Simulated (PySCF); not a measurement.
# The cost of calculations on C9H18O

C9H18O (SMILES CC(C)CCCC(C)C=O) has 28 atoms, and is taken here as neutral and with spin multiplicity 1. A run at the B3LYP/def2-SVP level (230 basis functions) took 18 s in PySCF, on 1 thread of an Intel Xeon 6975P-C (Granite Rapids).

Neighbour distances: C–O 1.20 Å, C–C 1.51 to 1.53 Å, C–H 1.09 to 1.11 Å. Single point, run with PySCF 2.14.0 (with in-house routines). Settings: def2-SVP (230 functions); density fitting. B3LYP took 18 s on 1 thread of an Intel Xeon 6975P-C (Granite Rapids). Result: energy −428.71072 hartree, HOMO–LUMO gap 6.24 eV, dipole 2.54 D.

The geometry is the same as above. NMR calculation, computed with PySCF 2.14.0 (with in-house routines). Settings: 6-31G* (176 functions); density fitting. KT3 took 38 s on 1 thread of an Intel Xeon 6975P-C (Granite Rapids). Result: mean C shielding 146.2 ppm, mean H shielding 30.74 ppm, HOMO–LUMO gap 4.26 eV.

Each time is the wall time of a single run on a host shared with other jobs, which makes it rough. The results hold for the settings shown, and need not be converged.
